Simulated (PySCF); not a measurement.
# How long does PBE0 take for C5H7Cl?

C5H7Cl (SMILES C=CC1CC1Cl) has 13 atoms, and is taken here as neutral and with spin multiplicity 1. A TDDFT calculation at the PBE0/def2-SVPD level (183 basis functions) finished in 18 s in PySCF, on 1 thread of an Intel Xeon Platinum 8375C (Ice Lake). Every run below took under a minute.

Neighbour distances: C–Cl 1.76 Å, C–C 1.32 to 1.51 Å, C–H 1.08 Å. TDDFT calculation with polarisability, run with PySCF 2.14.0 (with in-house routines). Settings: def2-SVPD (183 functions); density fitting. PBE0 (6 singlets and 2 triplets) took 18 s on 1 thread of an Intel Xeon Platinum 8375C (Ice Lake). Result: lowest singlet excitation 6.35 eV, HOMO–LUMO gap 7.02 eV.

Another geometry was used too. Neighbour distances: C–Cl 1.83 Å, C–C 1.32 to 1.64 Å, C–H 1.05 to 1.34 Å. TDDFT calculation with polarisability, computed with PySCF 2.14.0 (with in-house routines). Settings: def2-SVPD (183 functions); density fitting. CAM-B3LYP (5 singlets and 2 triplets) took 36 s on 1 thread of an Arm Neoverse N1. Result: lowest singlet excitation 5.65 eV, HOMO–LUMO gap 8.70 eV.

Times are wall-clock times, each measured once on a shared host, where other jobs can slow it. Results belong to these settings; their convergence is not shown here.
